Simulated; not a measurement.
The cost of calculations on C4H7NSi

C4H7NSi (SMILES [SiH3]n1cccc1) has 13 atoms, and is taken here as neutral and with spin multiplicity 3, which need not be its ground state. A run at the PBE0/def2-SVPD level (180 basis functions) took 19 s, on 2 threads of an Intel Xeon 6975P-C (Granite Rapids). Every run below took under a minute.

Neighbour distances include: Si–N 1.78 Å, C–N 1.39 Å, C–C 1.39 to 1.43 Å, Si–H 1.50 Å. Single point, computed with an electronic-structure code. Settings: def2-SVPD (180 functions); unrestricted. PBE0 took 19 s on 2 threads of an Intel Xeon 6975P-C (Granite Rapids). Result: energy −500.12660 hartree.

Another geometry was used too. Neighbour distances include: Si–N 1.75 Å, C–N 1.37 Å, C–C 1.36 to 1.42 Å, Si–H 1.46 to 1.47 Å. Single point, computed with an electronic-structure code. Settings: def2-SVP (123 functions); unrestricted; no search from other starts. r²SCAN-D4 took 3.9 s on 2 threads of an Intel Xeon 6975P-C (Granite Rapids). Result: energy −500.32668 hartree.

The PBE0/def2-SVPD run was launched with:
    dft run input.yaml --threads 2 --pin off --max-ram 5220MiB --events-out events.jsonl --progress --plain --runs-dir runs

Each time is the wall time of a single run on a shared host, where other jobs can slow it. The program was a development build of December 2026, and later builds may differ in speed. Unless noted, its times include a search for a lower state from other starts. Results belong to these settings; their convergence is not shown here.
